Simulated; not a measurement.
# Timings for B2HCl: PBE, CCSD(T) and more

B2HCl has 4 atoms, and is taken here as neutral and with spin multiplicity 3, which need not be its ground state. A run at the CCSD(T)/def2-QZVPP level (214 basis functions) finished in 16 s, on 4 threads of an Intel Xeon at 2.8 GHz. Every run below took under five minutes.

Neighbour distances: B–Cl 1.68 Å, B–B 1.52 Å, B–H 1.17 Å. Single points, run with an electronic-structure code. Settings: unrestricted.

| Method | Basis | Energy (hartree) | Correlation energy (hartree) | Wall time | Hardware | Notes |
| --- | --- | --- | --- | --- | --- | --- |
| PBE | cc-pVDZ (51 functions) | −510.14959 | – | 3.8 s | 1 thread, Intel Xeon at 2.5 GHz |  |
| r²SCAN | cc-pVDZ (51 functions) | −510.36167 | – | 8.1 s | 1 thread, Intel Xeon at 2.5 GHz |  |
| HF | cc-pVDZ (51 functions) | −509.39809 | – | 1.8 s | 1 thread, Intel Xeon at 2.5 GHz |  |
| B3LYP | cc-pVDZ (51 functions) | −510.44333 | – | 4.7 s | 1 thread, Intel Xeon at 2.5 GHz |  |
| PBE0 | cc-pVDZ (51 functions) | −510.20108 | – | 5.5 s | 1 thread, Intel Xeon at 2.5 GHz |  |
| ωB97M-V | cc-pVDZ (51 functions) | −510.37258 | – | 14 s | 1 thread, Intel Xeon at 2.5 GHz |  |
| B2PLYP | cc-pVDZ (51 functions) | −510.21210 | – | 6.5 s | 1 thread, Intel Xeon at 2.5 GHz | 7 frozen orbitals |
| RPA@PBE | cc-pVDZ (51 functions) | −509.83994 | −0.46191 | 4.8 s | 1 thread, Intel Xeon at 2.5 GHz | 7 frozen orbitals |
| CCSD | cc-pVDZ (51 functions) | −509.68983 | −0.29174 | 5.5 s | 1 thread, Intel Xeon at 2.5 GHz | 7 frozen orbitals |
| CCSD(T) | cc-pVDZ (51 functions) | −509.69855 | −0.30046 | 6.5 s | 1 thread, Intel Xeon at 2.5 GHz | 7 frozen orbitals |
| CCSD(T) | def2-TZVPP (118 functions) | −509.81094 | −0.39195 | 11 s | 1 × NVIDIA H100 + 2 threads, AMD EPYC 7R13 (Zen 3) | 7 frozen orbitals |
| CCSD(T) | def2-QZVPP (214 functions) | −509.85389 | −0.42021 | 16 s | 4 threads, Intel Xeon at 2.8 GHz | 7 frozen orbitals |
| CCSDT(Q) | cc-pVDZ (51 functions) | −509.70036 | −0.30227 | 2.5 min | 1 thread, Intel Xeon at 2.5 GHz | 7 frozen orbitals |

No ratio to PBE/cc-pVDZ is drawn for the higher levels, because of different hardware or settings or searches for a lower state. CCSDT(Q)/cc-pVDZ lies 1.81 millihartree below CCSD(T)/cc-pVDZ. A busy host probably lengthened several of these runs.

The CCSD(T)/def2-QZVPP run was launched with `dft run in.yaml --threads 4 --pin off --events-out ev --progress --plain --max-ram 9574MiB`.

Times are wall-clock times, each measured once on a host shared with other jobs, which makes it rough. Other jobs may have used the GPU too. The times of the program are those of a development build of December 2026. Unless noted, its times include a search for a lower state from other starts. Results belong to these settings; their convergence is not shown here.
